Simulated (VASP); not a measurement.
# P2Te3 at 2 levels of theory: results, times and hardware

The system is a crystal of composition P2Te3. A run at the r²SCAN level (5 atoms, 5×5×5 k mesh) needed 3.1 min in VASP, with 1 MPI rank on an Intel Xeon Platinum 8375C (Ice Lake). Every run below took under five minutes.

Cell: 5 atoms, space group R-3m, edges of 4.017, 4.017 and 9.719 Å, angles of 78.1°, 101.9° and 120°, 26.38 Å³ per atom. Single points with forces and stress, computed with VASP 6.6.1. Settings: a 5×5×5 k mesh; no spin polarisation. Each run used 1 MPI rank on an Intel Xeon Platinum 8375C (Ice Lake).

| Method | Basis | Gap (eV) | Pressure (GPa) | Largest force (eV/Å) | Wall time |
| --- | --- | --- | --- | --- | --- |
| revPBE | PAW (P, Te), 500 eV | none | −1.3 | 0.473 | 61 s |
| r²SCAN | PAW (P, Te), 550 eV | none | −2.7 | 0.615 | 3.1 min |

No ratio is drawn from the two times, since the runs differ in settings. The time of r²SCAN includes a first step with PBE, which took 58 s.

Each step of the r²SCAN run was launched with `mpirun -np 1 vasp_std > vasp.out`.

Each time is the wall time of a single run on a host shared with other jobs, which makes it rough. The results hold for the settings shown, and need not be converged.
